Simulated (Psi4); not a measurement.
C2H3NO at 6 levels of theory: results, times and hardware

C2H3NO has 7 atoms, and is taken here with a charge of −1 and with spin multiplicity 2. A run at the MP3/aug-cc-pVDZ level (119 basis functions) took 82 s in Psi4, on 1 thread of an AMD EPYC 7R43 (Zen 3).

Neighbour distances: C–O 1.23 Å, C–N 1.27 Å, C–C 1.56 Å, C–H 1.09 Å. Single points, run with Psi4 1.11. Settings: unrestricted.

Method   Basis                        Energy (hartree)  Correlation energy (hartree)  Wall time  Hardware                                       Notes
HF       3-21G (42 functions)         −205.56770        –                             1.4 s      1 thread, Intel Xeon 6975P-C (Granite Rapids)
B3LYP    6-31G* (66 functions)        −207.94174        –                             15 s       1 thread, Intel Xeon 6975P-C (Granite Rapids)  Cartesian functions; also forces
HSE06    aug-cc-pVDZ (119 functions)  −207.77979        –                             60 s       1 thread, Intel Xeon 6975P-C (Granite Rapids)
ωB97M-V  aug-cc-pVDZ (119 functions)  −207.92213        –                             7.2 min    1 thread, AMD EPYC 7R43 (Zen 3)
B2PLYP   aug-cc-pVDZ (119 functions)  −207.80242        –                             75 s       1 thread, AMD EPYC 7R43 (Zen 3)                4 frozen orbitals; density fitting for correlation
MP3      aug-cc-pVDZ (119 functions)  −207.43871        −0.64053                      82 s       1 thread, AMD EPYC 7R43 (Zen 3)                4 frozen orbitals

No ratio to HF/3-21G is drawn for the higher levels, since the runs differ in hardware or settings. The highest filled level lies above zero in at least one run, where the extra charge is then held only by the finite basis.

The MP3/aug-cc-pVDZ run was launched with:
    python job.py

Times are wall-clock times, each measured once on a host shared with other jobs, which makes it rough. Results belong to these settings; their convergence is not shown here.
